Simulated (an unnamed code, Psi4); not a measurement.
# Timings for GaPH4: MP2 and more

GaPH4 (SMILES [PH2][GaH2]) has 6 atoms, and is taken here as neutral and with spin multiplicity 3, which need not be its ground state. A run at the MP2/def2-SVPD level (94 basis functions) needed 4.5 s in Psi4, on 1 thread of an AMD EPYC 9R45 (Zen 5).

Neighbour distances: Ga–P 2.33 Å, Ga–H 1.59 to 1.60 Å, P–H 1.40 Å. Single points, run with Psi4 1.11. Settings: def2-SVPD (94 functions); unrestricted. Each run used 1 thread of an AMD EPYC 9R45 (Zen 5).

| Method | Energy (hartree) | Correlation energy (hartree) | Dipole (D) | Wall time | Notes |
| --- | --- | --- | --- | --- | --- |
| HF | −2265.79959 | – | 5.46 | 2.5 s |  |
| MP2 | −2266.14100 | −0.34140 | – | 4.5 s | 14 frozen orbitals |

No ratio is drawn from the two times, since the runs differ in settings.

Another geometry was used too. Neighbour distances: Ga–P 2.31 Å, Ga–H 1.57 Å, P–H 1.42 Å. Single point with forces, computed with the unnamed code. Settings: def2-TZVPD (133 functions); unrestricted; density fitting; BLYP-D4. Result: energy −2268.53685 hartree, dipole 3.41 D.

The MP2/def2-SVPD run was launched with `python gah4p_ase.py`.

Times are wall-clock times, each measured once on a host shared with other jobs, which makes it rough. The results hold for the settings shown, and need not be converged.
